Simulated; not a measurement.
# How long does CCSD(T) take for SiOF?

SiOF has 3 atoms, and is taken here as neutral and with spin multiplicity 2. A run at the CCSD(T)/def2-QZVPP level (184 basis functions) took 42 s, on 4 threads of an Arm Neoverse V2. Every run below took under five minutes.

Neighbour distances: Si–F 1.59 Å, Si–O 1.52 Å. Single points, run with an electronic-structure code. Settings: unrestricted.

| Method | Basis | Energy (hartree) | Correlation energy (hartree) | Dipole (D) | Wall time | Hardware | Notes |
| --- | --- | --- | --- | --- | --- | --- | --- |
| LDA | cc-pVDZ (46 functions) | −462.23824 | – | – | 0.54 s | 1 thread, Arm Neoverse V1 |  |
| PBE | cc-pVDZ (46 functions) | −464.24904 | – | – | 1.1 s | 1 thread, Arm Neoverse V1 |  |
| B97M-V | cc-pVDZ (46 functions) | −464.42834 | – | – | 4.4 s | 1 thread, Arm Neoverse V1 |  |
| r²SCAN | cc-pVDZ (46 functions) | −464.46357 | – | 2.32 | 3.0 s | 1 thread, Arm Neoverse V1 | also forces |
| HF | cc-pVDZ (46 functions) | −463.23663 | – | – | 0.69 s | 1 thread, Arm Neoverse V1 |  |
| B3LYP | cc-pVDZ (46 functions) | −464.57818 | – | – | 1.4 s | 1 thread, Arm Neoverse V1 |  |
| PBE0 | cc-pVDZ (46 functions) | −464.26417 | – | 2.36 | 1.7 s | 1 thread, Arm Neoverse V1 | also forces |
| ωB97M-V | cc-pVDZ (46 functions) | −464.50390 | – | 2.43 | 8.0 s | 1 thread, Arm Neoverse V1 | also forces |
| B2PLYP | cc-pVDZ (46 functions) | −464.31084 | – | – | 2.4 s | 1 thread, Arm Neoverse V1 | 7 frozen orbitals |
| RPA@PBE | cc-pVDZ (46 functions) | −463.87549 | −0.67732 | – | 1.6 s | 1 thread, Arm Neoverse V1 | 7 frozen orbitals |
| CCSD(T) | cc-pVDZ (46 functions) | −463.70609 | −0.46947 | – | 4.7 s | 1 thread, Arm Neoverse V1 | 7 frozen orbitals |
| CCSD(T) | def2-TZVPP (104 functions) | −463.95022 | −0.60171 | – | 17 s | 1 × NVIDIA H100 + 2 threads, AMD EPYC 7R13 (Zen 3) | 7 frozen orbitals |
| CCSD(T) | def2-QZVPP (184 functions) | −464.01711 | −0.65064 | – | 42 s | 4 threads, Arm Neoverse V2 | 7 frozen orbitals |
| CCSDT(Q) | cc-pVDZ (46 functions) | −463.70917 | −0.47254 | – | 71 s | 1 thread, Arm Neoverse V1 | 7 frozen orbitals |

No ratio to PBE/cc-pVDZ is drawn for the higher levels, because of different hardware or settings or searches for a lower state. CCSDT(Q)/cc-pVDZ lies 3.08 millihartree below CCSD(T)/cc-pVDZ.

Another geometry was used too. Neighbour distances: Si–F 1.59 Å, Si–O 1.53 Å. The geometry need not be a minimum. Single points, run with an electronic-structure code. Hardware for each run: 1 thread of an Arm Neoverse V1.

| Method | Basis | Energy (hartree) | Correlation energy (hartree) | Wall time | Notes |
| --- | --- | --- | --- | --- | --- |
| PBE | cc-pVDZ (46 functions) | −464.25020 | – | 0.96 s | unrestricted |
| MP2 | 6-31G* (49 functions) | −463.66052 | −0.43710 | 0.24 s | 7 frozen orbitals; restricted open-shell; no search from other starts |
| SC-NEVPT2(11,7) | cc-pVDZ (46 functions) | −463.66774 | – | 2.3 s | frozen core; restricted open-shell |

No ratio to PBE/cc-pVDZ is drawn for MP2/6-31G* or SC-NEVPT2(11,7)/cc-pVDZ, since the runs differ in settings.

Another geometry was used too. Neighbour distances: Si–F 1.59 Å, Si–O 1.54 Å. The geometry need not be a minimum. Single points, run with an electronic-structure code. Each one ran with 1 thread of an Arm Neoverse V1.

| Method | Basis | Energy (hartree) | Wall time | Notes |
| --- | --- | --- | --- | --- |
| PBE | cc-pVDZ (46 functions) | −464.25106 | 0.99 s | unrestricted |
| full CI | STO-3G (19 functions) | −457.54937 | 0.90 s | 7 frozen orbitals; restricted open-shell; no search from other starts; also forces |

No cost ratio is given, since the runs differ in settings.

The CCSD(T)/def2-QZVPP run was launched with `dft run in.yaml --threads 4 --pin off --events-out ev --progress --plain --max-ram 9574MiB`.

Each time is the wall time of a single run on a shared host, where other jobs can slow it. Other jobs may have used the GPU too. The times of the program are those of a development build of December 2026. Unless noted, its times include a search for a lower state from other starts. The results hold for the settings shown, and need not be converged.
